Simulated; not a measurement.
The cost of calculations on GaSiH4SF

GaSiH4SF has 8 atoms, and is taken here with a charge of +1 and with spin multiplicity 2. A run at the B97/def2-TZVP level (177 basis functions) needed 28 s, on 4 threads of an Intel Xeon Platinum 8488C (Sapphire Rapids). Every run below took under a minute.

Neighbour distances include: Ga–Si 2.41 Å, Si–S 2.14 Å, Si–F 1.61 Å, Ga–H 1.57 Å. Single points, run with an electronic-structure code. Settings: unrestricted. Each one ran with 4 threads of an Intel Xeon Platinum 8488C (Sapphire Rapids).

Method       Basis                      Energy (hartree)  Wall time
BLYP-D3(BJ)  6-31G (70 functions)       −2714.08494       1.4 s
B97          def2-TZVP (177 functions)  −2714.37210       28 s

No ratio is drawn from the two times, since the runs differ in settings.

The B97/def2-TZVP run was launched with:
    dft run in.yaml --threads 4 --pin off --events-out ev --progress --plain --max-ram 10444MiB

Times are wall-clock times, each measured once on a shared host, where other jobs can slow it. The program was a development build of December 2026, and later builds may differ in speed. Unless noted, its times include a search for a lower state from other starts. The results hold for the settings shown, and need not be converged.
